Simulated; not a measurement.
# What PBE and CCSDT(Q) cost for GaH2

GaH2 has 3 atoms, and is taken here with a charge of −1 and with spin multiplicity 5, which need not be its ground state. A run at the CCSDT(Q)/aug-cc-pVDZ level (54 basis functions) needed 55 s, on 1 thread of an Arm Neoverse V1. Every run below took under five minutes.

Neighbour distances: Ga–H 1.61 Å. Single points, computed with an electronic-structure code. Each run used 1 thread of an Arm Neoverse V1.

| Method | Basis | Energy (hartree) | Correlation energy (hartree) | Wall time | Notes |
| --- | --- | --- | --- | --- | --- |
| PBE | aug-cc-pVDZ (54 functions) | −1925.48301 | – | 12 s | unrestricted |
| r²SCAN | aug-cc-pVDZ (54 functions) | −1925.76441 | – | 32 s | unrestricted |
| HF | aug-cc-pVDZ (54 functions) | −1924.14455 | – | 3.0 s | unrestricted |
| B3LYP | aug-cc-pVDZ (54 functions) | −1925.82676 | – | 26 s | unrestricted |
| PBE0 | aug-cc-pVDZ (54 functions) | −1925.52047 | – | 20 s | unrestricted |
| ωB97M-V | aug-cc-pVDZ (54 functions) | −1925.63929 | – | 2.0 min | unrestricted |
| B2PLYP | aug-cc-pVDZ (54 functions) | −1925.34332 | – | 57 s | 14 frozen orbitals; unrestricted |
| MP2 | aug-cc-pVDZ (54 functions) | −1924.18813 | −0.05066 | 14 s | 14 frozen orbitals; restricted open-shell |
| RPA@PBE | aug-cc-pVDZ (54 functions) | −1924.26555 | −0.14359 | 48 s | 14 frozen orbitals; unrestricted |
| CCSD(T) | aug-cc-pVDZ (54 functions) | −1924.21774 | −0.07319 | 36 s | 14 frozen orbitals; unrestricted |
| CCSDT | cc-pVDZ (37 functions) | −1924.15190 | −0.07497 | 2.7 s | 14 frozen orbitals; unrestricted |
| CCSDT(Q) | aug-cc-pVDZ (54 functions) | −1924.21869 | −0.07413 | 55 s | 14 frozen orbitals; unrestricted |

No ratio to PBE/aug-cc-pVDZ is drawn for the higher levels, because of different settings or searches for a lower state. The highest filled level lies above zero in at least one run, where the extra charge is then held only by the finite basis. CCSDT(Q)/aug-cc-pVDZ lies 0.95 millihartree below CCSD(T)/aug-cc-pVDZ.

The CCSDT(Q)/aug-cc-pVDZ run was launched with `dft run in.yaml --threads 1 --pin off --events-out ev --progress --plain --max-ram 2393MiB`.

Times are wall-clock times, each measured once on a host shared with other jobs, which makes it rough. The times of the program are those of a development build of December 2026. Unless noted, its times include a search for a lower state from other starts. Results belong to these settings; their convergence is not shown here.
